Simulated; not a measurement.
CH6MgSe at 12 levels of theory: results, times and hardware

CH6MgSe has 9 atoms, and is taken here as neutral and with spin multiplicity 1. A run at the CCSD(T)/def2-TZVPP level (195 basis functions) took 71 s, on 4 threads of an Arm Neoverse V1. Every run below took under five minutes.

Neighbour distances include: Mg–Se 2.91 Å, Mg–C 2.10 Å, Se–H 1.47 Å, Mg–H 1.72 Å. The geometry need not be a minimum. Single points, run with an electronic-structure code. Each one ran with 4 threads of an Arm Neoverse V1.

Method     Basis                       Energy (hartree)  Correlation energy (hartree)  HOMO–LUMO gap (eV)  Wall time  Notes
BLYP-D4    def2-TZVPP (195 functions)  −2643.35368       –                             –                   1.4 s
PBE-D4     def2-TZVPP (195 functions)  −2642.78467       –                             –                   1.4 s
B97M-V     def2-TZVPP (195 functions)  −2642.86090       –                             –                   7.0 s
r²SCAN-D4  def2-TZVPP (195 functions)  −2643.26765       –                             –                   2.9 s
HF         STO-3G (38 functions)       −2611.51870       –                             –                   0.15 s
B3LYP-D4   def2-TZVPP (195 functions)  −2643.41135       –                             –                   1.8 s
PBE0-D4    def2-TZVPP (195 functions)  −2642.89152       –                             5.60                2.0 s
ωB97M-V    def2-TZVPP (195 functions)  −2643.14581       –                             –                   6.5 s
PBE-QIDH   def2-TZVPP (195 functions)  −2642.53148       –                             –                   3.4 s      11 frozen orbitals
MP2        def2-QZVPP (389 functions)  −2641.90221       −1.04589                      –                   12 s       11 frozen orbitals
RPA@PBE    def2-TZVPP (195 functions)  −2641.89092       −1.12965                      –                   3.4 s      11 frozen orbitals
CCSD(T)    def2-TZVPP (195 functions)  −2641.54928       −0.75133                      –                   71 s       11 frozen orbitals

At the same numerical settings on the same kind of machine, PBE-QIDH/def2-TZVPP took about 2.4 times as long as PBE-D4/def2-TZVPP, RPA@PBE/def2-TZVPP about 2.4 times and CCSD(T)/def2-TZVPP about 50 times. No ratio to PBE-D4/def2-TZVPP is drawn for MP2/def2-QZVPP, since the runs differ in settings.

The CCSD(T)/def2-TZVPP run was launched with:
    dft run in.yaml --threads 4 --pin off --events-out ev --progress --plain --max-ram 9574MiB

Times are wall-clock times, each measured once on a shared host, where other jobs can slow it. The times of the program are those of a development build of December 2026. Unless noted, its times include a search for a lower state from other starts. Results belong to these settings; their convergence is not shown here.
